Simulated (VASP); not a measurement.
# HgTe (Coloradoite) (F-43m) in VASP: notebook

One crystal, HgTe (Coloradoite), is run at these levels: PBEsol, LDA, PBE; tasks: phonons, elastic constants.

Everything below comes from runs of VASP 6.6.1. Logs are shortened: lines on timing, memory, paths and dates and some standing lists are left out, and cuts for length are marked.

### 1 The structure

It takes space group F-43m (No. 216, cubic). The conventional cell has a = 6.429 Å, b = 6.429 Å, c = 6.429 Å, α = 90.00°, β = 90.00°, γ = 90.00°. Hg (site symmetry -43m) has 4 Te at 2.78 Å as nearest neighbours. Te (site symmetry -43m) is surrounded by 4 Hg at 2.78 Å.

### 2 Phonons, PBEsol

INCAR reads:

```
SYSTEM = HgTe
ALGO = Normal
EDIFF = 1E-8
ENCUT = 520
GGA = PS
IBRION = 8
ISIF = 2
ISMEAR = -1
LASPH = .TRUE.
LCHARG = .FALSE.
LREAL = .FALSE.
LWAVE = .FALSE.
NBANDS = 16
NELM = 80
NSW = 1
PREC = Accurate
SIGMA = 0.05
```

KPOINTS reads:

```
k-points
0
G
  7 7 7
  0 0 0
```

POSCAR reads:

```
HgTe
1.0
    0.0000000000      3.2145000000      3.2145000000
    3.2145000000      0.0000000000      3.2145000000
    3.2145000000      3.2145000000      0.0000000000
Hg Te
1 1
Direct
    0.0000000000      0.0000000000      0.0000000000
    0.7500000000      0.7500000000      0.7500000000
```

Potentials or basis: VASP PAW PBE potentials, release 64 (Hg, Te).

Command:

```console
cat potpaw_PBE.64/Hg/POTCAR potpaw_PBE.64/Te/POTCAR > POTCAR
mpirun -np 1 vasp_std > vasp.out
```

OUTCAR:

```text
SYSTEM = HgTe
   EDIFF = 1E-8
   ENCUT = 520
   GGA = PS
   IBRION = 8
   ISIF = 2
   ISMEAR = -1
   LASPH = .TRUE.
   LREAL = .FALSE.
   NELM = 80
   NSW = 1
   PREC = Accurate

 ion  position               nearest neighbor table
   1  0.000  0.000  0.000-   2 2.78   2 2.78   2 2.78   2 2.78
   2  0.750  0.750  0.750-   1 2.78   1 2.78   1 2.78   1 2.78

  LATTYP: Found a face centered cubic cell.
 ALAT       =     6.4290000000

  Lattice vectors:

 A1 = (   0.0000000000,   3.2145000000,   3.2145000000)
 A2 = (   3.2145000000,   0.0000000000,   3.2145000000)
 A3 = (   3.2145000000,   3.2145000000,   0.0000000000)

Analysis of symmetry for initial positions (statically):
=====================================================================
 Subroutine PRICEL returns:
 Original cell was already a primitive cell.

 Routine SETGRP: Setting up the symmetry group for a
 face centered cubic supercell.

 Subroutine GETGRP returns: Found 24 space group operations
 (whereof 24 operations were pure point group operations)
 out of a pool of 48 trial point group operations.

The static configuration has the point symmetry T_d .

Analysis of symmetry for dynamics (positions and initial velocities):
=====================================================================
 Subroutine PRICEL returns:
 Original cell was already a primitive cell.

 Routine SETGRP: Setting up the symmetry group for a
 face centered cubic supercell.

 Subroutine GETGRP returns: Found 24 space group operations
 (whereof 24 operations were pure point group operations)
 out of a pool of 48 trial point group operations.

The dynamic configuration has the point symmetry T_d .

 Subroutine INISYM returns: Found 24 space group operations
 (whereof 24 operations are pure point group operations),
 and found     1 'primitive' translations

----------------------------------------------------------------------------------------

                                     Primitive cell

  volume of cell :      66.4309

  direct lattice vectors                    reciprocal lattice vectors
     0.000000000  3.214500000  3.214500000    -0.155545186  0.155545186  0.155545186
     3.214500000  0.000000000  3.214500000     0.155545186 -0.155545186  0.155545186
     3.214500000  3.214500000  0.000000000     0.155545186  0.155545186 -0.155545186

  length of vectors
     4.545989496  4.545989496  4.545989496     0.269412165  0.269412165  0.269412165

  position of ions in fractional coordinates (direct lattice)
     0.000000000  0.000000000  0.000000000
     0.750000000  0.750000000  0.750000000

  ion indices of the primitive-cell ions
   primitive index   ion index
                 1           1
                 2           2

----------------------------------------------------------------------------------------

 KPOINTS: k-points

Automatic generation of k-mesh.
 Grid dimensions read from file:
 generate k-points for:    7    7    7

 Generating k-lattice:

  Cartesian coordinates                     Fractional coordinates (reciprocal lattice)
    -0.022220741  0.022220741  0.022220741     0.142857143  0.000000000  0.000000000
     0.022220741 -0.022220741  0.022220741     0.000000000  0.142857143  0.000000000
     0.022220741  0.022220741 -0.022220741     0.000000000  0.000000000  0.142857143

  Length of vectors
     0.038487452  0.038487452  0.038487452

  Shift w.r.t. Gamma in fractional coordinates (k-lattice)
[... 69 lines left out ...]
  Fermi-wavevector in a.u.,A,eV,Ry     =   1.059357  2.001894 15.268958  1.122237
  Thomas-Fermi vector in A             =   2.194699
   LORBIT       =      0    0 simple, 1 ext, 2 COOP (PROOUT), +10 PAW based schemes
   GGA     = PS    functional components
   LHFCALC =     F    Hartree Fock is set to
   AEXX    =    0.0000 exact exchange contribution
   IVDW    =     0    specifies the selected vdW correction
   LEPSILON=     F    determine dielectric tensor
   LRPA    =     F    only Hartree local field effects (RPA)
 non-spin polarized calculation
  energy-cutoff  :      520.00
  volume of cell :       66.43
 maximum number of plane-waves:      1808
 NGX is ok and might be reduce to    36
   NGX = 17   NGY = 17   NGZ = 17

--------------------------------------- Ionic step        1  -------------------------------------------

 number of electron      18.0000000 magnetization

 Free energy of the ion-electron system (eV)
  ---------------------------------------------------
  ext. energy  EPLUGINS =         0.00000000
  ---------------------------------------------------
  free energy    TOTEN  =        -4.35598577 eV

  energy without entropy =       -4.35530415  energy(sigma->0) =       -4.35564496

 E-fermi :   3.1702     XC(G=0):  -9.0110

 val. band max:        3.1299663990   @ k =   0.0000   0.0000   0.0000
 cond. band min:       3.7855586576   @ k =   0.4286   0.0000   0.0000
 fundamental gap:      0.6555922586
 Fermi energy:         3.1701584442

 k-point     1 :       0.0000    0.0000    0.0000
  band No.  band energies     occupation
      1      -9.0137      2.00000
      2      -4.3167      2.00000
      3      -4.3167      2.00000
      4      -4.3167      2.00000
      5      -3.7612      2.00000
      6      -3.7612      2.00000
[... 359 lines left out ...]
      5      -3.7766      2.00000
      6      -3.1893      2.00000
[... 8 lines left out ...]
     15      13.1797      0.00000
     16      14.9472      0.00000

------------------------ aborting loop because EDIFF is reached ----------------------------------------

  FORCE on cell =-STRESS in cart. coord.  units (eV):
  Direction    XX          YY          ZZ          XY          YZ          ZX
  --------------------------------------------------------------------------------------
  -------------------------------------------------------------------------------------
  Total        0.7862694      0.7862694      0.7862694      0.0000000      0.0000000      0.0000000
  in kB       18.9632011     18.9632011     18.9632011      0.0000000      0.0000000      0.0000000
  external PRESSURE =      18.9632011 kB  Pullay stress =       0.0000000 kB

 VOLUME and BASIS-vectors are now :
 -----------------------------------------------------------------------------
  energy-cutoff  :      520.00
  volume of cell :       66.43
      direct lattice vectors                 reciprocal lattice vectors
     0.000000000  3.214500000  3.214500000    -0.155545186  0.155545186  0.155545186
     3.214500000  0.000000000  3.214500000     0.155545186 -0.155545186  0.155545186
     3.214500000  3.214500000  0.000000000     0.155545186  0.155545186 -0.155545186

 POSITION                                       TOTAL-FORCE (eV/Angst)
 -----------------------------------------------------------------------------------
      0.00000      0.00000      0.00000        -0.000000     -0.000000      0.000000
      4.82175      4.82175      4.82175         0.000000      0.000000     -0.000000
 -----------------------------------------------------------------------------------
    total drift:                                0.000000      0.000000      0.000000

  FREE ENERGIE OF THE ION-ELECTRON SYSTEM (eV)
  ---------------------------------------------------
  free  energy   TOTEN  =        -4.3559857719 eV

  energy  without entropy=       -4.3553041472  energy(sigma->0) =       -4.35564496

[... ionic steps 2 to 3 ...]

--------------------------------------- Ionic step        4  -------------------------------------------

------------------------ aborting loop because EDIFF is reached ----------------------------------------

[... ionic steps 5 to 6 ...]

--------------------------------------- Ionic step        7  -------------------------------------------

 Free energy of the ion-electron system (eV)
  ---------------------------------------------------
  ---------------------------------------------------
  free energy    TOTEN  =        -0.04778624 eV

  energy without entropy =       -0.04778624

------------------------ aborting loop because EDIFF is reached ----------------------------------------

 INTERNAL STRAIN TENSOR  FOR ION    2  DIRECTION 1   (eV/Angst):
 -----------------------------------------------------------------------------
     0.00336  0.00000  0.00000
     0.00000  0.00483  6.08991
     0.00000  6.08991  0.00483

 INTERNAL STRAIN TENSOR FOR ION    2 for displacements in x,y,z  (eV/Angst):
          X           Y           Z          XY          YZ          ZX
  --------------------------------------------------------------------------------
  x    -0.00000    -0.00000    -0.00000     0.00000     6.08991     0.00000
  y     0.00000    -0.00000     0.00000     0.00000     0.00000     6.08991
  z    -0.00000    -0.00000    -0.00000     6.08991     0.00000     0.00000

 SECOND DERIVATIVES (NOT SYMMETRIZED)
 ------------------------------------
               1X          1Y          1Z          2X          2Y          2Z
  1X    -4.150166    0.000000    0.000000    4.150166    0.000000    0.000000
  1Y     0.000000   -4.150166    0.000000    0.000000    4.150166    0.000000
  1Z     0.000000    0.000000   -4.150166    0.000000    0.000000    4.150166
  2X     4.149119    0.000000    0.000000   -4.149119    0.000000    0.000000
  2Y     0.000000    4.149119    0.000000    0.000000   -4.149119    0.000000
  2Z     0.000000    0.000000    4.149119    0.000000    0.000000   -4.149119

 Eigenvectors and eigenvalues of the dynamical matrix
 ----------------------------------------------------

   1 f  =    3.606058 THz    22.657529 2PiTHz  120.285136 cm-1    14.913449 meV
             X         Y         Z           dx          dy          dz
      0.000000  0.000000  0.000000    -0.054497   -0.462577    0.414622
      4.821750  4.821750  4.821750     0.068320    0.579908   -0.519789
[... 21 lines left out ...]
   6 f/i=    0.000222 THz     0.001394 2PiTHz    0.007403 cm-1     0.000918 meV
             X         Y         Z           dx          dy          dz
      0.000000  0.000000  0.000000     0.136950   -0.242197    0.730566
      4.821750  4.821750  4.821750     0.109241   -0.193194    0.582753

--------------------------------------------------------------------------------------------------------

 ELASTIC MODULI CONTR FROM IONIC RELAXATION (kBar)
 Direction    XX          YY          ZZ          XY          YZ          ZX
 --------------------------------------------------------------------------------
 XX          -0.0000      0.0000      0.0000      0.0000     -0.0000     -0.0000
 YY           0.0000     -0.0000     -0.0000      0.0000      0.0000     -0.0000
 ZZ           0.0000     -0.0000     -0.0000     -0.0000      0.0000     -0.0000
 XY           0.0000      0.0000     -0.0000   -225.1229      0.0000      0.0000
 YZ          -0.0000      0.0000      0.0000      0.0000   -225.1229      0.0000
 ZX          -0.0000     -0.0000     -0.0000      0.0000      0.0000   -225.1229
 --------------------------------------------------------------------------------
```

Run time: 1.8 min. Hardware: 1 thread of Intel Xeon 6975P-C (Granite Rapids), shared host; peak memory 0.34 GiB.

What came out:

```yaml
Highest_phonon_frequency_at_Γ_LO-TO_splitting_left_out: 120 cm⁻¹
```

Phonon frequencies in cm⁻¹ (negative: imaginary):
| q point | frequencies |
| --- | --- |
| (0.000, 0.000, 0.000) | 0 0 0 120 120 120 |

Caveat: the atoms weren't relaxed first, which shifts response properties; the PAW data sets were made with another functional, which shifts forces and pressure a little.

### 3 Elastic constants, PBEsol

INCAR reads:

```
  ALGO = Normal
  EDIFF = 1E-8
  ENCUT = 600
  GGA = PS
  IBRION = 6
  ISIF = 3
  ISMEAR = -1
  LASPH = True
  LCHARG = True
  LREAL = False
  LWAVE = False
  NBANDS = 16
  NELM = 80
  NFREE = 2
  NSW = 1
  POTIM = 0.015
  PREC = Accurate
  SIGMA = 0.05
```

KPOINTS reads:

```
k-points
0
Gamma
  5 5 5
```

POSCAR is that of step 2.

Potentials or basis: VASP PAW PBE potentials, release 64 (Hg, Te).

Command:

```console
cat potpaw_PBE.64/Hg/POTCAR potpaw_PBE.64/Te/POTCAR > POTCAR
mpirun -np 1 vasp_std > vasp.out
```

Wall time 4 min (1 thread of Intel Xeon 6975P-C (Granite Rapids), shared host); peak memory 0.25 GiB.

Results (log left out):

- Elastic constants C11, C12, C44: 61, 48, 18 GPa
- Voigt bulk modulus: 52 GPa
- Highest phonon frequency at Γ, LO-TO splitting left out: 120 cm⁻¹

Phonon frequencies in cm⁻¹ (negative: imaginary):
```
              q point        frequencies
(0.000, 0.000, 0.000)  0 0 0 120 120 120
```

Elastic tensor in Voigt notation (GPa, in the Cartesian axes of the cell as first typed):
```
61 48 48  0  0  0
48 61 48  0  0  0
48 48 61  0  0  0
 0  0  0 18  0  0
 0  0  0  0 18  0
 0  0  0  0  0 18
```

Clamped-ion elastic tensor (GPa):
```
61 48 48  0  0  0
48 61 48  0  0  0
48 48 61  0  0  0
 0  0  0 42  0  0
 0  0  0  0 42  0
 0  0  0  0  0 42
```

Pressure term: the cell is under a pressure of 2.1 GPa, the mean of the first three numbers on OUTCAR's first "in kB" line. That line isn't among those quoted here. By convention, VASP's IBRION = 6 tables give the curvature of the energy in logarithmic strain, while the moduli and stability follow from the slopes of stress against strain. In a stressed cell the two differ by the pressure in the nine constants of the upper-left block (C11, C12, …, C33). So 2.1 GPa was added to those nine, and the others, such as C44, are unchanged. That makes C11 61 GPa in place of 59, and the Voigt bulk modulus 52 GPa in place of 50.

Caveat: the cell is under stress, which shifts elastic constants; the PAW data sets were made with another functional, which shifts forces and pressure a little.

### 4 Phonons, LDA

INCAR reads:

```
SYSTEM = HgTe
PREC = Accurate
ENCUT = 520
EDIFF = 1E-8
ISMEAR = -1
SIGMA = 0.05
LREAL = .FALSE.
LASPH = .TRUE.
NELM = 80
ALGO = Normal
ISIF = 2
LWAVE = .FALSE.
LCHARG = .TRUE.
NBANDS = 16
IBRION = 8
NSW = 1
```

KPOINTS reads:

```
regular mesh
0
G
  6 6 6
  0 0 0
```

POSCAR is that of step 3.

Potentials or basis: VASP PAW LDA potentials, release 64 (Hg, Te).

Command:

```console
cat potpaw_LDA.64/Hg/POTCAR potpaw_LDA.64/Te/POTCAR > POTCAR
mpirun -np 1 vasp_std > vasp.out
```

OUTCAR:

```text
SYSTEM = HgTe
   PREC = Accurate
   ENCUT = 520
   EDIFF = 1E-8
   ISMEAR = -1
   LREAL = .FALSE.
   LASPH = .TRUE.
   NELM = 80
   ISIF = 2
   IBRION = 8
   NSW = 1

 ion  position               nearest neighbor table
   1  0.000  0.000  0.000-   2 2.78   2 2.78   2 2.78   2 2.78
   2  0.750  0.750  0.750-   1 2.78   1 2.78   1 2.78   1 2.78

  LATTYP: Found a face centered cubic cell.
 ALAT       =     6.4290000000

  Lattice vectors:
[... 550 lines left out ...]
 ------------------------------------
               1X          1Y          1Z          2X          2Y          2Z
  1X    -4.074276    0.000000    0.000000    4.074276    0.000000    0.000000
  1Y     0.000000   -4.074276    0.000000    0.000000    4.074276    0.000000
  1Z     0.000000    0.000000   -4.074276    0.000000    0.000000    4.074276
  2X     4.071968    0.000000    0.000000   -4.071968    0.000000    0.000000
  2Y     0.000000    4.071968    0.000000    0.000000   -4.071968    0.000000
  2Z     0.000000    0.000000    4.071968    0.000000    0.000000   -4.071968

 Eigenvectors and eigenvalues of the dynamical matrix
 ----------------------------------------------------

   1 f  =    3.572592 THz    22.447259 2PiTHz  119.168852 cm-1    14.775048 meV
             X         Y         Z           dx          dy          dz
      0.000000  0.000000  0.000000     0.000000    0.623646    0.000000
      4.821750  4.821750  4.821750     0.000000   -0.781707    0.000000
[... 21 lines left out ...]
   6 f/i=    0.000493 THz     0.003100 2PiTHz    0.016458 cm-1     0.002041 meV
             X         Y         Z           dx          dy          dz
      0.000000  0.000000  0.000000     0.000000    0.000000    0.781707
      4.821750  4.821750  4.821750     0.000000    0.000000    0.623646

--------------------------------------------------------------------------------------------------------

 ELASTIC MODULI CONTR FROM IONIC RELAXATION (kBar)
 Direction    XX          YY          ZZ          XY          YZ          ZX
 --------------------------------------------------------------------------------
 XX          -0.0000      0.0000      0.0000     -0.0000      0.0000      0.0000
 YY           0.0000     -0.0000     -0.0000     -0.0000     -0.0000      0.0000
 ZZ           0.0000     -0.0000     -0.0000      0.0000     -0.0000      0.0000
 XY          -0.0000     -0.0000      0.0000   -194.5531      0.0000      0.0000
 YZ           0.0000     -0.0000     -0.0000      0.0000   -194.5531      0.0000
 ZX           0.0000      0.0000      0.0000      0.0000      0.0000   -194.5531
 --------------------------------------------------------------------------------
```

stdout:

```text
POSCAR found type information on POSCAR HgTe
 POSCAR found :  2 types and       2 ions
 scaLAPACK will be used
 LDA part: xc-table for (Slater(with rela. corr.)+CA(PZ))
 , standard interpolation
 POSCAR, INCAR and KPOINTS ok, starting setup
 FFT: planning ... GRIDC
 FFT: planning ... GRID_SOFT
 FFT: planning ... GRID
 WAVECAR not read
 entering main loop
 Linear response reoptimize wavefunctions to high precision
 Linear response DOF=           2
 Linear response progress:
 first order change of Fermi-energy  -0.12029E-03
 force on displaced ion       1 direction 1 :  -4.074   0.000   0.000
 Linear response progress:
 first order change of Fermi-energy   0.48084E-03
 force on displaced ion       2 direction 1 :  -4.072   0.000   0.000
 Linear response finished
```

Wall time 3.6 min (1 thread of AMD EPYC 7R43 (Zen 3), shared host); peak memory 0.25 GiB.

Results:

```
Highest phonon frequency at Γ, LO-TO splitting left out : 119 cm⁻¹
```

Phonon frequencies in cm⁻¹ (negative: imaginary):
```
              q point        frequencies
(0.000, 0.000, 0.000)  0 0 0 119 119 119
```

Spin-orbit coupling is left out, which matters for the levels of Hg, Te.

[end of part 1 of 2]
